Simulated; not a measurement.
# The cost of calculations on CH2SSiSn

CH2SSiSn (SMILES [CH]12[SiH]3[S+]1[Sn-]23) has 6 atoms, and is taken here as neutral and with spin multiplicity 1. A run at the r²SCAN-D4/def2-SVP level (86 basis functions) finished in 5.4 s, on 1 thread of an Intel Xeon at 2.5 GHz (Skylake/Cascade Lake). Every run below took under ten seconds.

Neighbour distances include: Sn–S 2.48 Å, Sn–Si 2.57 Å, Sn–C 2.25 Å, Si–S 2.38 Å. Single points, run with an electronic-structure code. Each one ran with 1 thread of an Intel Xeon at 2.5 GHz (Skylake/Cascade Lake).

| Method | Basis | Energy (hartree) | Wall time | Notes |
| --- | --- | --- | --- | --- |
| r²SCAN-D4 | def2-SVP (86 functions) | −941.01903 | 5.4 s | no search from other starts; core potential |
| HF | STO-3G (52 functions) | −6680.55002 | 2.4 s |  |

No cost ratio is given, since the runs differ in settings.

The r²SCAN-D4/def2-SVP run was launched with `dft run input.yaml --threads 1 --pin off --max-ram 2610MiB --events-out events.jsonl --progress --plain --runs-dir runs`.

Each time is the wall time of a single run on a shared host, where other jobs can slow it. The program was a development build of December 2026, and later builds may differ in speed. Unless noted, its times include a search for a lower state from other starts. The results hold for the settings shown, and need not be converged.
